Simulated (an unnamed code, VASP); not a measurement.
# What r²SCAN cost for Li2SrSc4Ge

The system is a crystal of composition Li2SrSc4Ge. A relaxation of cell and atoms at the r²SCAN level (8 atoms, 4×4×4 k mesh) took 3.5 min in the unnamed code, on 1 thread of an Intel Xeon 6975P-C (Granite Rapids).

Starting cell: 8 atoms, space group I-42m, edges of 5.982 Å, angles of 114.4°, 114.4° and 100.1°, 20.20 Å³ per atom. Relaxation of cell and atoms, run with the unnamed code. Further output: fields on a grid. Settings: plane waves to 500 eV with PAW; a 4×4×4 k mesh; no spin polarisation. r²SCAN took 3.5 min on 1 thread of an Intel Xeon 6975P-C (Granite Rapids). Result: relaxed volume 26.82 Å³/atom, no gap.

Another cell: 8 atoms, space group I-42m, edges of 6.741 Å, angles of 102.6°, 102.6° and 124.3°, 27.97 Å³ per atom. Single point with forces and stress, run with VASP 6.6.1. Settings: plane waves to 750 eV with PAW (Ge_d, Li_sv, Sc_sv, Sr_sv); a 4×4×4 k mesh; no spin polarisation; revPBE. Result: no gap, pressure 0.0 GPa, largest force 0.011 eV/Å.

The r²SCAN run was launched with `dft run input.yaml --threads 1 --pin off --max-ram 2560MiB --backend cpu --events-out ev --progress --plain --runs-dir out`.

Each time is the wall time of a single run on a shared host, where other jobs can slow it. The times of the unnamed code are those of a development build of December 2026. Results belong to these settings; their convergence is not shown here.
